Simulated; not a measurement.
# Timings for SiPN: PBE, CCSD(T) and more

SiPN has 3 atoms, and is taken here as neutral and with spin multiplicity 5, which need not be its ground state. A run at the CCSD(T)/def2-QZVPP level (197 basis functions) finished in 88 s, on 4 threads of an Intel Xeon Platinum 8488C (Sapphire Rapids). Every run below took under five minutes.

Neighbour distances: P–N 1.59 Å, Si–N 1.61 Å. Single points, computed with an electronic-structure code. Settings: unrestricted.

| Method | Basis | Energy (hartree) | Correlation energy (hartree) | Dipole (D) | Wall time | Hardware | Notes |
| --- | --- | --- | --- | --- | --- | --- | --- |
| PBE | cc-pVDZ (50 functions) | −685.02366 | – | – | 7.0 s | 1 thread, Arm Neoverse V1 |  |
| B97M-V | cc-pVDZ (50 functions) | −685.20824 | – | – | 30 s | 1 thread, Arm Neoverse V1 |  |
| r²SCAN | cc-pVDZ (50 functions) | −685.31181 | – | 1.59 | 18 s | 1 thread, Arm Neoverse V1 | also forces |
| HF | cc-pVDZ (50 functions) | −683.96783 | – | – | 2.5 s | 1 thread, Arm Neoverse V1 |  |
| B3LYP | cc-pVDZ (50 functions) | −685.41340 | – | – | 3.2 s | 1 thread, Arm Neoverse V1 |  |
| BHLYP | cc-pVDZ (50 functions) | −685.34633 | – | – | 2.9 s | 1 thread, Arm Neoverse V1 |  |
| ωB97M-V | cc-pVDZ (50 functions) | −685.31897 | – | 1.73 | 12 s | 1 thread, Arm Neoverse V1 | also forces |
| B2PLYP | cc-pVDZ (50 functions) | −685.07504 | – | – | 7.0 s | 1 thread, Arm Neoverse V1 | 11 frozen orbitals |
| RPA@PBE | cc-pVDZ (50 functions) | −684.42587 | −0.50830 | – | 10 s | 1 thread, Arm Neoverse V1 | 11 frozen orbitals |
| CCSD(T) | cc-pVDZ (50 functions) | −684.28835 | −0.32052 | – | 16 s | 1 thread, Arm Neoverse V1 | 11 frozen orbitals; also forces |
| CCSD(T) | def2-TZVPP (115 functions) | −684.41676 | −0.39898 | – | 9.0 s | 1 × NVIDIA H100 + 2 threads, AMD EPYC 7R13 (Zen 3) | 11 frozen orbitals |
| CCSD(T) | def2-QZVPP (197 functions) | −684.46462 | −0.42505 | – | 88 s | 4 threads, Intel Xeon Platinum 8488C (Sapphire Rapids) | 11 frozen orbitals |
| CCSDT(Q) | cc-pVDZ (50 functions) | −684.29244 | −0.32460 | – | 63 s | 1 thread, Arm Neoverse V1 | 11 frozen orbitals |

No ratio to PBE/cc-pVDZ is drawn for the higher levels, because of different hardware or settings or searches for a lower state. ⟨S²⟩ of the unrestricted determinant reaches 6.30, against 6.00 for a pure spin state. CCSDT(Q)/cc-pVDZ lies 4.09 millihartree below CCSD(T)/cc-pVDZ. The T1 diagnostic reaches 0.058, so coupled cluster is less dependable here than usual.

The CCSD(T)/def2-QZVPP run was launched with `dft run in.yaml --threads 4 --pin off --events-out ev --progress --plain --max-ram 9574MiB`.

Times are wall-clock times, each measured once on a shared host, where other jobs can slow it. Other jobs may have used the GPU too. The program was a development build of December 2026, and later builds may differ in speed. Unless noted, its times include a search for a lower state from other starts. Results belong to these settings; their convergence is not shown here.
